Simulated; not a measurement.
# Timings for KPNH3Se: r²SCAN, CCSD(T) and more

KPNH3Se has 7 atoms, and is taken here as neutral and with spin multiplicity 1. A run at the CCSD(T)/def2-SVP level (103 basis functions) finished in 6.9 s, on 2 threads of an Arm Neoverse V2. Every run below took under ten seconds.

Neighbour distances include: K–Se 3.15 Å, P–Se 2.17 Å, K–P 3.34 Å, K–N 2.55 Å. Single points, computed with an electronic-structure code. Hardware for each run: 2 threads of an Arm Neoverse V2.
- PBE0 (def2-TZVPD, 200 functions; also forces): 7.2 s; energy −3398.85490 hartree, HOMO–LUMO gap 4.59 eV, dipole 7.14 D
- MP2 (def2-TZVPP, 196 functions; 20 frozen orbitals): 4.8 s; energy −3396.85580 hartree, correlation energy −0.81130 hartree
- CCSD(T) (def2-SVP, 103 functions; 20 frozen orbitals): 6.9 s; energy −3396.09051 hartree, correlation energy −0.62130 hartree

No ratio to PBE0/def2-TZVPD is drawn for MP2/def2-TZVPP or CCSD(T)/def2-SVP, since the runs differ in settings.

Another geometry was used too. Neighbour distances include: K–Se 2.97 Å, P–Se 2.10 Å, K–P 3.17 Å, K–N 2.45 Å. Single point, run with an electronic-structure code. Settings: def2-SVP (103 functions); no search from other starts. r²SCAN-D4 took 1.9 s on 2 threads of an Arm Neoverse V2. Result: energy −3398.83320 hartree.

The CCSD(T)/def2-SVP run was launched with `dft run input.yaml --threads 2 --pin off --max-ram 4350MiB --events-out events.jsonl --progress --plain --runs-dir runs`.

Times are wall-clock times, each measured once on a shared host, where other jobs can slow it. The program was a development build of December 2026, and later builds may differ in speed. Unless noted, its times include a search for a lower state from other starts. The results hold for the settings shown, and need not be converged.
